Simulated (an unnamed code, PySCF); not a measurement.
Timings for ZnSiH3OCl: CCSD(T) and more

ZnSiH3OCl (SMILES [SiH3][O][Zn][Cl]) has 7 atoms, and is taken here as neutral and with spin multiplicity 1. A run at the CCSD(T)/def2-TZVPP level (221 basis functions) finished in 93 s in the unnamed code, on 4 threads of an Arm Neoverse V1.

Neighbour distances: Zn–Cl 2.08 Å, Zn–O 1.75 Å, Si–O 1.63 Å, Si–H 1.49 Å. Single points, run with the unnamed code. Each one ran with 4 threads of an Arm Neoverse V1.

Method     Basis                       Energy (hartree)  Correlation energy (hartree)  HOMO–LUMO gap (eV)  Dipole (D)  Wall time  Notes
LDA        def2-TZVPP (221 functions)  −2600.18595       –                             4.44                –           1.6 s
revPBE-D4  def2-TZVPP (221 functions)  −2606.00194       –                             4.66                –           1.8 s
B97M-V     def2-TZVPP (221 functions)  −2605.71353       –                             5.08                –           9.0 s
r²SCAN-D4  def2-TZVPP (221 functions)  −2606.18032       –                             5.23                0.10        4.8 s      also forces
HSE06-D4   def2-TZVPP (221 functions)  −2605.66396       –                             6.18                –           3.3 s
PBE0-D4    def2-TZVPP (221 functions)  −2605.68351       –                             6.95                –           3.1 s
ωB97X-V    def2-TZVPP (221 functions)  −2605.97963       –                             11.41               –           7.5 s
B2PLYP     def2-TZVPP (221 functions)  −2605.71150       –                             –                   –           5.0 s      20 frozen orbitals
MP2        def2-QZVPP (387 functions)  −2604.23488       −1.13336                      –                   –           14 s       20 frozen orbitals
RPA@PBE    def2-TZVPP (221 functions)  −2604.48717       −1.53748                      –                   –           4.0 s      20 frozen orbitals
CCSD(T)    def2-TZVPP (221 functions)  −2604.10300       −1.07134                      –                   –           93 s       20 frozen orbitals

On like hardware and at like settings, B2PLYP/def2-TZVPP took about 3.0 times as long as LDA/def2-TZVPP, RPA@PBE/def2-TZVPP about 2.4 times and CCSD(T)/def2-TZVPP about 56 times. No ratio to LDA/def2-TZVPP is drawn for r²SCAN-D4/def2-TZVPP or MP2/def2-QZVPP, since the runs differ in settings.

Neighbour distances: Zn–Cl 2.08 Å, Zn–O 1.75 Å, Si–O 1.63 Å, Si–H 1.49 Å. Single points, computed with PySCF 2.14.0. Settings: def2-TZVPP (221 functions); density fitting. Hardware for each run: 2 threads of an Intel Xeon 6975P-C (Granite Rapids).

Method     Energy (hartree)  HOMO–LUMO gap (eV)  Dipole (D)  Notes
PBE-D4     −2605.59674       4.60                0.07
r²SCAN-D4  −2606.18044       5.23                0.10
B3LYP-D4   −2606.38487       6.42                0.12
PBE-QIDH   −2605.35800       –                   –           16 frozen orbitals

The CCSD(T)/def2-TZVPP run was launched with:
    dft run in.yaml --threads 4 --pin off --events-out ev --progress --plain --max-ram 10444MiB

Each time is the wall time of a single run on a host shared with other jobs, which makes it rough. The unnamed code was a development build of December 2026, and later builds may differ in speed. Unless noted, its times include a search for a lower state from other starts. Results belong to these settings; their convergence is not shown here.
